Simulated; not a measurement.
# C5H4FNO: results and run times by method

C5H4FNO (SMILES CC(=O)C(F)=CC#N) has 12 atoms, and is taken here as neutral and with spin multiplicity 1. A run at the CCSD(T)/def2-SVP level (132 basis functions) finished in 26 s, on 4 threads of an Arm Neoverse V1. Every run below took under a minute.

Neighbour distances include: C–F 1.34 Å, C–O 1.22 Å, C–N 1.18 Å, C–C 1.36 to 1.51 Å. Single points, computed with an electronic-structure code. Each run used 4 threads of an Arm Neoverse V1.

| Method | Basis | Energy (hartree) | Correlation energy (hartree) | Wall time | Notes |
| --- | --- | --- | --- | --- | --- |
| MP2 | def2-TZVPP (304 functions) | −421.98778 | −1.45159 | 8.7 s | 8 frozen orbitals |
| CCSD(T) | def2-SVP (132 functions) | −421.29494 | −1.25269 | 26 s | 8 frozen orbitals |

No cost ratio is given, since the runs differ in settings.

Another geometry was used too. Neighbour distances include: C–F 1.34 Å, C–O 1.21 Å, C–N 1.15 Å, C–C 1.34 to 1.50 Å. Single point, computed with an electronic-structure code. Settings: def2-SVP (132 functions); no search from other starts. r²SCAN-D4 took 1.7 s on 4 threads of an Arm Neoverse V1. Result: energy −422.16690 hartree.

The CCSD(T)/def2-SVP run was launched with `dft run input.yaml --threads 4 --pin off --max-ram 7830MiB --events-out events.jsonl --progress --plain --runs-dir runs`.

Times are wall-clock times, each measured once on a host shared with other jobs, which makes it rough. The program was a development build of December 2026, and later builds may differ in speed. Unless noted, its times include a search for a lower state from other starts. Results belong to these settings; their convergence is not shown here.
